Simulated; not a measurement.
What r²SCAN and CCSD(T) cost for C5H5N3

C5H5N3 (SMILES Cc1ncc(C#N)[nH]1) has 13 atoms, and is taken here as neutral and with spin multiplicity 1. A run at the CCSD(T)/def2-SVP level (137 basis functions) needed 49 s, on 2 threads of an Arm Neoverse V2. Every run below took under a minute.

Neighbour distances: C–N 1.17 to 1.39 Å, C–C 1.39 to 1.49 Å, N–H 1.01 Å, C–H 1.09 to 1.10 Å. Single points, run with an electronic-structure code. Each one ran with 2 threads of an Arm Neoverse V2.

Method   Basis                       Energy (hartree)  Correlation energy (hartree)  Wall time  Notes
MP2      def2-TZVPP (318 functions)  −357.09761        −1.37709                      15 s       8 frozen orbitals
CCSD(T)  def2-SVP (137 functions)    −356.53367        −1.21379                      49 s       8 frozen orbitals

No ratio is drawn from the two times, since the runs differ in settings.

Another geometry was used too. Neighbour distances: C–N 1.15 to 1.38 Å, C–C 1.38 to 1.48 Å, N–H 1.01 Å, C–H 1.07 to 1.09 Å. Single point, run with an electronic-structure code. Settings: def2-SVP (137 functions); no search from other starts. r²SCAN-D4 took 3.3 s on 2 threads of an Arm Neoverse V2. Result: energy −357.32034 hartree, HOMO–LUMO gap 4.58 eV.

The CCSD(T)/def2-SVP run was launched with:
    dft run input.yaml --threads 2 --pin off --max-ram 5220MiB --events-out events.jsonl --progress --plain --runs-dir runs

Times are wall-clock times, each measured once on a host shared with other jobs, which makes it rough. The times of the program are those of a development build of December 2026. Unless noted, its times include a search for a lower state from other starts. Results belong to these settings; their convergence is not shown here.
